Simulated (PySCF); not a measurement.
What ωB97X and PBE0 cost for C5H5ClN2Si

C5H5ClN2Si (SMILES C#C[SiH2]n1cnc(Cl)c1) has 14 atoms, and is taken here as neutral and with spin multiplicity 1. An NMR calculation at the PBE0/pcSseg-1 level (192 basis functions) took 35 s in PySCF, on 1 thread of an AMD EPYC 7B13 (Zen 3).

Neighbour distances include: C–Cl 1.70 Å, Si–N 1.76 Å, Si–C 1.85 Å, C–N 1.30 to 1.37 Å. NMR calculations, computed with PySCF 2.14.0 (with in-house routines). Settings: pcSseg-1 (192 functions); density fitting. Hardware for each run: 1 thread of an AMD EPYC 7B13 (Zen 3).

Method   Mean C shielding (ppm)  Mean H shielding (ppm)  HOMO–LUMO gap (eV)  Wall time  Notes
PBE0     66.6                    26.38                   5.77                35 s       also field gradients and fields on a grid
ωB97X    67.3                    26.18                   10.66               35 s       continuum solvent, dimethylsulfoxide; also field gradients
ωB97X-D  65.9                    26.52                   9.37                56 s       also fields on a grid

No ratio to PBE0 is drawn for ωB97X or ωB97X-D, since the runs differ in settings.

Each time is the wall time of a single run on a shared host, where other jobs can slow it. Results belong to these settings; their convergence is not shown here.
